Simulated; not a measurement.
# The cost of calculations on C3H2O

C3H2O has 6 atoms, and is taken here as neutral and with spin multiplicity 1. A run at the CCSD(T)/def2-TZVPP level (152 basis functions) took 18 s, on 2 threads of an Arm Neoverse V2. Every run below took under a minute.

Neighbour distances: C–O 1.54 to 1.65 Å, C–C 1.34 Å, C–H 1.08 Å. Single points, run with an electronic-structure code. Each run used 2 threads of an Arm Neoverse V2.

| Method | Basis | Energy (hartree) | Correlation energy (hartree) | HOMO–LUMO gap (eV) | Dipole (D) | Wall time | Notes |
| --- | --- | --- | --- | --- | --- | --- | --- |
| LDA | def2-TZVPP (152 functions) | −188.93758 | – | 1.88 | – | 0.65 s |  |
| revPBE-D4 | def2-TZVPP (152 functions) | −190.50434 | – | 2.09 | – | 1.1 s |  |
| B97M-V | def2-TZVPP (152 functions) | −190.51870 | – | 2.80 | – | 4.2 s |  |
| r²SCAN-D4 | def2-TZVPP (152 functions) | −190.42835 | – | 2.52 | 0.75 | 2.6 s | also forces |
| BHLYP-D4 | def2-TZVPP (152 functions) | −190.40694 | – | 6.55 | – | 1.4 s |  |
| HSE06-D4 | def2-TZVPP (152 functions) | −190.29943 | – | 3.54 | – | 1.4 s |  |
| PBE0-D4 | def2-TZVPP (152 functions) | −190.30889 | – | 4.32 | – | 1.3 s |  |
| B2PLYP | def2-TZVPP (152 functions) | −190.38148 | – | – | – | 2.5 s | 4 frozen orbitals |
| MP2 | def2-QZVPP (288 functions) | −190.15619 | −0.76167 | – | – | 9.0 s | 4 frozen orbitals |
| RPA@PBE | def2-TZVPP (152 functions) | −190.44678 | −1.10350 | – | – | 2.4 s | 4 frozen orbitals |
| CCSD(T) | def2-TZVPP (152 functions) | −190.14315 | −0.75705 | – | – | 18 s | 4 frozen orbitals |

With matching settings and hardware, B2PLYP/def2-TZVPP took about 2.3 times as long as revPBE-D4/def2-TZVPP, RPA@PBE/def2-TZVPP about 2.3 times and CCSD(T)/def2-TZVPP about 17 times. No ratio to revPBE-D4/def2-TZVPP is drawn for r²SCAN-D4/def2-TZVPP or MP2/def2-QZVPP, since the runs differ in settings.

The CCSD(T)/def2-TZVPP run was launched with `dft run in.yaml --threads 2 --pin off --events-out ev --progress --plain --max-ram 4352MiB`.

Each time is the wall time of a single run on a host shared with other jobs, which makes it rough. The times of the program are those of a development build of December 2026. Unless noted, its times include a search for a lower state from other starts. Results belong to these settings; their convergence is not shown here.
